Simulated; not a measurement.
# What PBE and CCSD(T) cost for CH4BNNa

CH4BNNa has 8 atoms, and is taken here with a charge of +1 and with spin multiplicity 1. A run at the CCSD(T)/def2-TZVPP level (181 basis functions) took 70 s, on 2 threads of an Arm Neoverse V1. Every run below took under five minutes.

Neighbour distances include: Na–B 2.99 Å, C–N 1.27 Å, B–C 1.52 Å, N–H 1.04 Å. Single points, computed with an electronic-structure code. Settings: def2-TZVPP (181 functions). Each one ran with 2 threads of an Arm Neoverse V1.

| Method | Energy (hartree) | Correlation energy (hartree) | HOMO–LUMO gap (eV) | Wall time | Notes |
| --- | --- | --- | --- | --- | --- |
| PBE-D4 | −281.91570 | – | – | 2.4 s |  |
| r²SCAN-D4 | −282.08956 | – | – | 4.7 s |  |
| B3LYP-D4 | −282.21933 | – | – | 3.4 s |  |
| PBE0-D4 | −281.93955 | – | 5.51 | 3.3 s |  |
| ωB97M-V | −282.11678 | – | – | 11 s |  |
| CCSD(T) | −281.67816 | −0.68976 | – | 70 s | 4 frozen orbitals |

With matching settings and hardware, r²SCAN-D4 took about 1.9 times as long as PBE-D4, ωB97M-V about 4.6 times and CCSD(T) about 29 times.

The CCSD(T) run was launched with `dft run in.yaml --threads 2 --pin off --events-out ev --progress --plain --max-ram 4352MiB`.

Each time is the wall time of a single run on a host shared with other jobs, which makes it rough. The program was a development build of December 2026, and later builds may differ in speed. Unless noted, its times include a search for a lower state from other starts. The results hold for the settings shown, and need not be converged.
